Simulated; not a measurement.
Al12N11F at 2 levels of theory: results, times and hardware

The system is a supercell of composition Al12N11F. A run at the HSE06 level (24 atoms, 1×1×1 shifted k mesh) needed 6.0 s, on one NVIDIA H100 GPU and 4 threads of an AMD EPYC 7R13 (Zen 3).

Cell: 24 atoms, edges of 6.191, 6.191 and 9.287 Å, angles of 60°, 10.49 Å³ per atom. Single points with forces, populations and analysis of states, computed with an electronic-structure code. Settings: a 1×1×1 shifted k mesh; no spin polarisation; symmetry off.

Method  Basis        Gap (eV)  Largest force (eV/Å)  Wall time  Hardware
r²SCAN  PAW, 500 eV  2.48      0.234                 5.3 s      4 threads, AMD EPYC 7R13 (Zen 3)
HSE06   PAW, 420 eV  3.04      0.243                 6.0 s      1 × NVIDIA H100 + 4 threads, AMD EPYC 7R13 (Zen 3)

No cost ratio is given, since the runs differ in hardware and settings. At one k point in this cell, the results of HSE06 may be off.

The HSE06 run was launched with:
    dft run in.yaml --threads 4 --pin off --max-ram 42750MiB --runs-dir r --events-out ev --progress --plain --backend cuda --devices 0, --max-vram 37GiB

Times are wall-clock times, each measured once on a host shared with other jobs, which makes it rough. Other jobs may have used the GPU too. The program was a development build of December 2026, and later builds may differ in speed. Gaps lie between the cell's highest filled and lowest empty level on the k mesh. The 1×1×1 mesh is coarse, and a denser one would cost more. The results hold for the settings shown, and need not be converged.
